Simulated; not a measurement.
# What PBE and PBE0 cost for Si5F3

Si5F3 has 8 atoms, and is taken here with a charge of −1 and with spin multiplicity 1. A run at the PBE0-D4/def2-TZVPD level (335 basis functions) finished in 11 s, on 4 threads of an Arm Neoverse V2. Every run below took under a minute.

Neighbour distances: Si–Si 2.35 to 2.45 Å, Si–F 1.63 Å. Single points, run with an electronic-structure code. Settings: def2-TZVPD (335 functions); no search from other starts. Each run used 4 threads of an Arm Neoverse V2.
- PBE-D4 (started from an earlier run): 6.0 s; energy −1746.42606 hartree, HOMO–LUMO gap 1.68 eV
- r²SCAN-D4 (started from an earlier run): 12 s; energy −1747.15778 hartree, HOMO–LUMO gap 1.94 eV
- PBE0-D4: 11 s; energy −1746.52912 hartree, HOMO–LUMO gap 3.05 eV

No ratio to PBE-D4 is drawn for r²SCAN-D4 or PBE0-D4, because of different settings or a start from an earlier run.

The PBE0-D4 run was launched with `dft run in.yaml --threads 4 --pin off --events-out ev --progress --plain --max-ram 4787MiB`.

Each time is the wall time of a single run on a shared host, where other jobs can slow it. The program was a development build of December 2026, and later builds may differ in speed. Results belong to these settings; their convergence is not shown here.
